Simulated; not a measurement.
# Timings for SrMg5: PBE and r²SCAN

The system is a crystal of composition SrMg5. A relaxation of cell and atoms at the r²SCAN level (6 atoms, 8×12×12 k mesh) needed 29 min, on 1 thread of an Arm Neoverse V2.

Starting cell: 6 atoms, space group Amm2, edges of 5.316, 9.124 and 9.124 Å, angles of 22.2°, 90° and 90°, 27.82 Å³ per atom. Relaxations of cell and atoms, computed with an electronic-structure code. Settings: an 8×12×12 k mesh; no spin polarisation.
- PBE (plane waves to 420 eV with PAW): 2.7 min on 4 threads of an Arm Neoverse V2; relaxed volume 27.75 Å³/atom, no gap
- r²SCAN (plane waves to 500 eV with PAW): 29 min on 1 thread of an Arm Neoverse V2; relaxed volume 27.33 Å³/atom, no gap

No ratio is drawn from the two times, since the runs differ in hardware and settings.

The r²SCAN run was launched with `dft run input.yaml --threads 1 --pin off --max-ram 3072MiB --backend cpu --events-out ev --progress --plain --runs-dir out`.

Times are wall-clock times, each measured once on a host shared with other jobs, which makes it rough. The program was a development build of December 2026, and later builds may differ in speed. Results belong to these settings; their convergence is not shown here.
